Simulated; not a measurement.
# What PBE and r²SCAN cost for CaSi23HO48

The system is a supercell of composition CaSi23HO48. A run at the r²SCAN level (73 atoms, 1×1×1 k mesh) needed 66 s, on 8 threads of an Arm Neoverse N1. Every run below took under five minutes.

Cell: 73 atoms, edges of 10.042, 10.042 and 11.019 Å, angles of 90°, 90° and 120°, 13.18 Å³ per atom. Single points with forces, computed with an electronic-structure code. Settings: a 1×1×1 k mesh; spin-polarised; total moment held. Hardware for each run: 8 threads of an Arm Neoverse N1.

| Method | Basis | Gap (eV) | Largest force (eV/Å) | Net moment (μB) | Wall time | Notes |
| --- | --- | --- | --- | --- | --- | --- |
| PBE | PAW (an earlier set), 420 eV | 0.12 | 0.018 | 1.00 | 15 s | started from an earlier run |
| r²SCAN | PAW (an earlier set), 500 eV | 0.15 | 0.435 | 1.00 | 66 s |  |

No cost ratio is given, since the runs differ in settings.

The r²SCAN run was launched with `dft run input.yaml --threads 8 --pin off --max-ram 19783MiB --backend cpu --events-out ev --progress --plain --runs-dir out`.

Each time is the wall time of a single run on a host shared with other jobs, which makes it rough. The program was a development build of December 2026, and later builds may differ in speed. With spin, its times can include a search for a lower state. Gaps lie between the cell's highest filled and lowest empty level on the k mesh. The 1×1×1 mesh is coarse, and a denser one would cost more. Results belong to these settings; their convergence is not shown here.
